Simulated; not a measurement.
What PBE and CCSD(T) cost for GeH4F

GeH4F has 6 atoms, and is taken here with a charge of −1 and with spin multiplicity 1. A run at the CCSD(T)/def2-TZVPPD level (162 basis functions) took 33 s, on 2 threads of an Intel Xeon Platinum 8175M (Skylake).

Neighbour distances: Ge–F 1.97 Å, Ge–H 1.56 to 1.66 Å. Single points, run with an electronic-structure code. Each one ran with 2 threads of an Intel Xeon Platinum 8175M (Skylake).

Method     Basis                        Energy (hartree)  Correlation energy (hartree)  HOMO–LUMO gap (eV)  Wall time  Notes
PBE-D4     def2-TZVPPD (162 functions)  −2178.90624       –                             –                   1.7 s
revPBE-D4  def2-TZVPPD (162 functions)  −2179.13875       –                             –                   1.8 s
B97M-V     def2-TZVPPD (162 functions)  −2178.90518       –                             –                   5.5 s
r²SCAN-D4  def2-TZVPPD (162 functions)  −2179.27004       –                             –                   3.0 s
HF         STO-3G (27 functions)        −2151.86569       –                             –                   0.20 s
HSE06-D4   def2-TZVPPD (162 functions)  −2178.95586       –                             –                   3.1 s
PBE0-D4    def2-TZVPPD (162 functions)  −2178.96054       –                             5.95                2.0 s
ωB97M-V    def2-TZVPPD (162 functions)  −2179.16350       –                             –                   7.0 s
B2PLYP     def2-TZVPPD (162 functions)  −2178.89643       –                             –                   4.6 s      10 frozen orbitals
MP2        def2-QZVPPD (293 functions)  −2178.07446       −0.85361                      –                   12 s       10 frozen orbitals
CCSD(T)    def2-TZVPPD (162 functions)  −2177.77739       −0.60256                      –                   33 s       10 frozen orbitals

With matching settings and hardware, ωB97M-V/def2-TZVPPD took about 4.1 times as long as PBE-D4/def2-TZVPPD, B2PLYP/def2-TZVPPD about 2.7 times and CCSD(T)/def2-TZVPPD about 19 times. No ratio to PBE-D4/def2-TZVPPD is drawn for MP2/def2-QZVPPD, since the runs differ in settings.

The CCSD(T)/def2-TZVPPD run was launched with:
    dft run in.yaml --threads 2 --pin off --events-out ev --progress --plain --max-ram 5222MiB

Times are wall-clock times, each measured once on a host shared with other jobs, which makes it rough. The program was a development build of December 2026, and later builds may differ in speed. Unless noted, its times include a search for a lower state from other starts. Results belong to these settings; their convergence is not shown here.
